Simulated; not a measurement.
# What PBE and CCSD(T) cost for Ag2Cl

Ag2Cl has 3 atoms, and is taken here as neutral and with spin multiplicity 4, which need not be its ground state. A run at the CCSD(T)/def2-TZVP level (117 basis functions) took 41 s, on 4 threads of an Arm Neoverse V1, building on an earlier run.

Neighbour distances: Ag–Ag 2.87 Å, Ag–Cl 2.55 Å. Single points, run with an electronic-structure code. Settings: unrestricted; no search from other starts. Each one ran with 4 threads of an Arm Neoverse V1.

| Method | Basis | Energy (hartree) | Correlation energy (hartree) | Wall time | Notes |
| --- | --- | --- | --- | --- | --- |
| LDA | def2-TZVP (117 functions) | −752.11951 | – | 1.0 s | core potential; started from an earlier run |
| PBE-D4 | def2-TZVP (117 functions) | −753.96420 | – | 1.9 s | core potential; started from an earlier run |
| r²SCAN-D4 | def2-TZVP (117 functions) | −754.19049 | – | 5.5 s | core potential; started from an earlier run |
| HF | STO-3G (63 functions) | −10747.83315 | – | 1.4 s |  |
| r²SCAN0-D4 | def2-TZVP (117 functions) | −754.09039 | – | 14 s | core potential; started from an earlier run |
| ωB97M-V | def2-TZVP (117 functions) | −753.92850 | – | 27 s | core potential; started from an earlier run |
| ωB97X-V | def2-TZVP (117 functions) | −753.95532 | – | 20 s | core potential; started from an earlier run |
| PBE-QIDH | def2-TZVP (117 functions) | −753.58225 | – | 6.5 s | 5 frozen orbitals; core potential; started from an earlier run |
| RPA@PBE | def2-TZVP (117 functions) | −753.16003 | −1.59108 | 3.5 s | 5 frozen orbitals; core potential; started from an earlier run |
| CCSD(T) | def2-TZVP (117 functions) | −752.76337 | −1.10773 | 41 s | 5 frozen orbitals; core potential; started from an earlier run |

No ratio to PBE-D4/def2-TZVP is drawn for the higher levels, because of different settings or a start from an earlier run. ⟨S²⟩ of the unrestricted determinant reaches 4.07, against 3.75 for a pure spin state.

The CCSD(T)/def2-TZVP run was launched with `dft run in.yaml --threads 4 --pin off --events-out ev --progress --plain --max-ram 3916MiB`.

Each time is the wall time of a single run on a host shared with other jobs, which makes it rough. The program was a development build of December 2026, and later builds may differ in speed. Results belong to these settings; their convergence is not shown here.
